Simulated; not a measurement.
# The cost of calculations on In16O24Cl

The system is a supercell of composition In16O24Cl with a charge of +1 per cell. A run at the HSE06 level (41 atoms, 1×1×1 shifted k mesh) finished in 24 s, on 8 threads of an AMD EPYC 9R45 (Zen 5), building on an earlier run.

Cell: 41 atoms, edges of 8.910 Å, angles of 109.5°, 13.28 Å³ per atom. Single points with forces, run with an electronic-structure code. Settings: a 1×1×1 shifted k mesh; no spin polarisation. Hardware for each run: 8 threads of an AMD EPYC 9R45 (Zen 5).

| Method | Basis | Gap (eV) | Largest force (eV/Å) | Wall time | Notes |
| --- | --- | --- | --- | --- | --- |
| LDA | PAW (an earlier set), 420 eV | 2.41 | 0.319 | 2.0 s |  |
| PBE | PAW (an earlier set), 550 eV | 2.46 | 0.019 | 2.8 s |  |
| r²SCAN | PAW (an earlier set), 500 eV | 2.81 | 0.382 | 3.8 s |  |
| HSE06 | PAW (an earlier set), 420 eV | 4.00 | 1.087 | 24 s | started from an earlier run; also populations and analysis of states |

No ratio to PBE is drawn for r²SCAN or HSE06, since the runs differ in settings. The gap is 1.59 eV wider with HSE06 than with LDA.

The HSE06 run was launched with `dft run input.yaml --threads 8 --pin off --max-ram 18841MiB --backend cpu --events-out ev --progress --plain --runs-dir out`.

Times are wall-clock times, each measured once on a shared host, where other jobs can slow it. The times of the program are those of a development build of December 2026. Gaps lie between the cell's highest filled and lowest empty level on the k mesh. The 1×1×1 mesh is coarse, and a denser one would cost more. Results belong to these settings; their convergence is not shown here.
